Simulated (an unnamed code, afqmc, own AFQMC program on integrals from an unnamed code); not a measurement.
# Ge2H3: results and run times by method

Ge2H3 has 5 atoms, and is taken here as neutral and with spin multiplicity 4, which need not be its ground state.

Neighbour distances: Ge–Ge 2.49 Å, Ge–H 1.54 to 1.55 Å. Single points, computed with the unnamed code.

| Method | Basis | Energy (hartree) | Correlation energy (hartree) | Wall time | Hardware | Notes |
| --- | --- | --- | --- | --- | --- | --- |
| LDA | cc-pVDZ (69 functions) | −4149.27448 | – | 1.4 s | 1 thread, Arm Neoverse V1 | unrestricted |
| PBE | cc-pVDZ (69 functions) | −4154.99933 | – | 2.6 s | 1 thread, Arm Neoverse V1 | unrestricted |
| r²SCAN | cc-pVDZ (69 functions) | −4155.61499 | – | 7.5 s | 1 thread, Arm Neoverse V2 | unrestricted |
| HF | cc-pVDZ (69 functions) | −4152.34823 | – | 2.0 s | 1 thread, Arm Neoverse V1 | unrestricted |
| B3LYP | cc-pVDZ (69 functions) | −4155.73012 | – | 4.2 s | 1 thread, Arm Neoverse V1 | unrestricted |
| PBE0 | cc-pVDZ (69 functions) | −4155.11396 | – | 4.2 s | 1 thread, Arm Neoverse V2 | unrestricted |
| ωB97M-V | cc-pVDZ (69 functions) | −4155.39403 | – | 19 s | 1 thread, Arm Neoverse V2 | unrestricted |
| B2PLYP | cc-pVDZ (69 functions) | −4154.79399 | – | 4.5 s | 1 thread, Arm Neoverse V1 | 28 frozen orbitals; unrestricted |
| MP2 | cc-pVDZ (69 functions) | −4152.49157 | −0.14588 | 2.8 s | 1 thread, Arm Neoverse V1 | 28 frozen orbitals; restricted open-shell |
| RPA@PBE | cc-pVDZ (69 functions) | −4152.62040 | −0.31142 | 3.5 s | 1 thread, Arm Neoverse V1 | 28 frozen orbitals; unrestricted |
| CCSD | cc-pVDZ (69 functions) | −4152.52918 | −0.18095 | 2.9 s | 1 thread, Arm Neoverse V1 | 28 frozen orbitals; unrestricted |
| CCSD(T) | cc-pVDZ (69 functions) | −4152.53382 | −0.18559 | 8.0 s | 1 thread, Arm Neoverse V1 | 28 frozen orbitals; unrestricted; also forces |
| CCSD(T) | def2-QZVPP (268 functions) | −4152.73015 | −0.23219 | 8.0 s | 1 × NVIDIA H100 + 1 thread, AMD EPYC 7R13 (Zen 3) | 28 frozen orbitals; unrestricted |
| CCSDT(Q) | cc-pVDZ (69 functions) | −4152.53512 | −0.18688 | 30 s | 1 thread, Arm Neoverse V1 | 28 frozen orbitals; unrestricted |
| CCSDTQ | STO-3G (39 functions) | −4105.22030 | −0.06564 | 89 s | 1 thread, Arm Neoverse V1 | 28 frozen orbitals; restricted open-shell; also forces |

No ratio to PBE/cc-pVDZ is drawn for the higher levels, because of different hardware or settings or searches for a lower state. CCSDT(Q)/cc-pVDZ lies 1.30 millihartree below CCSD(T)/cc-pVDZ.

The geometry is the same as above. Single points, computed with afqmc (an in-house AFQMC program). Settings: unrestricted; 11 correlated electrons; integrals made beforehand.

| Method | Basis | Energy (hartree) | Hardware | Notes |
| --- | --- | --- | --- | --- |
| AFQMC/CISD | cc-pVDZ (69 functions) | −4152.53493 | 1 thread, Arm Neoverse V2 | phaseless, with the CISD trial state; statistical error 0.34 millihartree |
| AFQMC/CISD | cc-pVQZ (226 functions) | −4152.73251 | 1 × NVIDIA H100 + 2 threads, AMD EPYC 7R13 (Zen 3) | phaseless, with the CISD trial state; statistical error 0.26 millihartree |

The AFQMC/CISD/cc-pVQZ run was launched with `afqmc ham --method phaseless --trial cisd --walkers 200 --populations 10 --least-time 60 --time-step 0.005 --steps-per-block 50 --equilibration-blocks 28 --max-blocks 4000 --target-error 0.0002 --factor-cut 1e-05 --start spin_pure --seed 2928 --release-times 0.24,0.51,0.99,1.62,2.4 --release-step 0.03 --release-every 3 --taylor-order 6`.

Times are wall-clock times, each measured once on a host shared with other jobs, which makes it rough. Other jobs may have used the GPU too. The times of the unnamed code are those of a development build of December 2026. Unless noted, its times include a search for a lower state from other starts. The results hold for the settings shown, and need not be converged.
